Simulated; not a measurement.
# The cost of calculations on RbBiF6

The system is a crystal of composition RbBiF6. A relaxation of cell and atoms at the r²SCAN+rVV10 level (8 atoms, 4×4×4 k mesh) needed 36 s, on 2 threads of an AMD EPYC 7R13 (Zen 3). Every run below took under a minute.

Starting cell: 8 atoms, space group R-3m, edges of 5.300 Å, angles of 97.4°, 18.10 Å³ per atom. Relaxation of cell and atoms, run with an electronic-structure code. Settings: plane waves to 500 eV with PAW; a 4×4×4 k mesh; no spin polarisation. r²SCAN+rVV10 took 36 s on 2 threads of an AMD EPYC 7R13 (Zen 3). Result: relaxed volume 16.76 Å³/atom, gap 3.62 eV.

Starting cell: 8 atoms, space group R-3m, edges of 7.838 Å, angles of 33.7°, 16.51 Å³ per atom. Relaxation of cell and atoms, run with an electronic-structure code. Settings: plane waves to 420 eV with PAW; a 3×3×3 k mesh; no spin polarisation. PBE took 13 s on 1 thread of an AMD EPYC 9R45 (Zen 5). Result: relaxed volume 15.15 Å³/atom, no gap.

The r²SCAN+rVV10 run was launched with `dft run input.yaml --threads 2 --pin off --max-ram 29491MiB --backend cpu --events-out ev --progress --plain --runs-dir out`.

Times are wall-clock times, each measured once on a shared host, where other jobs can slow it. The times of the program are those of a development build of December 2026. Gaps are read on the k mesh, which can miss the band edges. The 3×3×3 mesh is coarse, and a denser one would cost more. The results hold for the settings shown, and need not be converged.
